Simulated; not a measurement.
# How long does HSE06 take for Zn16GeSi15P32?

The system is a supercell of composition Zn16GeSi15P32 with a charge of −1 per cell. A run at the HSE06 level (64 atoms, 1×1×1 shifted k mesh) took 33 s, on one NVIDIA GB200 GPU and 8 threads of an Arm Neoverse V2. Every run below took under a minute.

Cell: 64 atoms, edges of 10.705, 10.705 and 10.445 Å, angles of 90°, 18.70 Å³ per atom. Single points with forces, populations and analysis of states, run with an electronic-structure code. Settings: a 1×1×1 shifted k mesh; spin-polarised; symmetry off. Each run used one NVIDIA GB200 GPU and 8 threads of an Arm Neoverse V2.

| Method | Basis | Gap (eV) | Largest force (eV/Å) | Net moment (μB) | Wall time |
| --- | --- | --- | --- | --- | --- |
| r²SCAN | PAW, 500 eV | 0.11 | 0.147 | 0.99 | 5.7 s |
| HSE06 | PAW, 420 eV | – | 0.352 | – | 33 s |

No cost ratio is given, since the runs differ in settings. At one k point in this cell, the results of HSE06 may be off.

The HSE06 run was launched with `dft run in.yaml --threads 8 --pin off --max-ram 118750MiB --runs-dir r --events-out ev --progress --plain --backend cuda --devices 0, --max-vram 170GiB`.

Each time is the wall time of a single run on a host shared with other jobs, which makes it rough. Other jobs may have used the GPU too. The program was a development build of December 2026, and later builds may differ in speed. With spin, its times can include a search for a lower state. Gaps lie between the cell's highest filled and lowest empty level on the k mesh. Results belong to these settings; their convergence is not shown here.
